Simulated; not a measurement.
# Timings for C4H6BrClO: r²SCAN, CCSD(T) and more

C4H6BrClO (SMILES ClC1COCC1Br) has 13 atoms, and is taken here as neutral and with spin multiplicity 1. A run at the CCSD(T)/def2-SVP level (150 basis functions) needed 96 s, on 2 threads of an Arm Neoverse V2.

Neighbour distances include: C–Br 1.98 Å, C–Cl 1.82 Å, C–O 1.42 Å, C–C 1.53 Å. Single points, run with an electronic-structure code. Hardware for each run: 2 threads of an Arm Neoverse V2.

| Method | Basis | Energy (hartree) | Correlation energy (hartree) | HOMO–LUMO gap (eV) | Dipole (D) | Wall time | Notes |
| --- | --- | --- | --- | --- | --- | --- | --- |
| PBE0 | def2-SVPD (219 functions) | −3264.29469 | – | 6.78 | 0.64 | 15 s | also forces |
| MP2 | def2-TZVPP (329 functions) | −3263.19758 | −1.37206 | – | – | 23 s | 19 frozen orbitals |
| CCSD(T) | def2-SVP (150 functions) | −3262.27549 | −1.18632 | – | – | 96 s | 19 frozen orbitals |

No ratio to PBE0/def2-SVPD is drawn for MP2/def2-TZVPP or CCSD(T)/def2-SVP, since the runs differ in settings.

Another geometry was used too. Neighbour distances include: C–Br 1.96 Å, C–Cl 1.77 Å, C–O 1.41 to 1.42 Å, C–C 1.53 to 1.54 Å. Single point, computed with an electronic-structure code. Settings: def2-SVP (150 functions); no search from other starts. r²SCAN-D4 took 4.8 s on 2 threads of an Arm Neoverse V2. Result: energy −3264.80519 hartree, HOMO–LUMO gap 5.17 eV.

The CCSD(T)/def2-SVP run was launched with `dft run input.yaml --threads 2 --pin off --max-ram 5220MiB --events-out events.jsonl --progress --plain --runs-dir runs`.

Times are wall-clock times, each measured once on a host shared with other jobs, which makes it rough. The program was a development build of December 2026, and later builds may differ in speed. Unless noted, its times include a search for a lower state from other starts. Results belong to these settings; their convergence is not shown here.
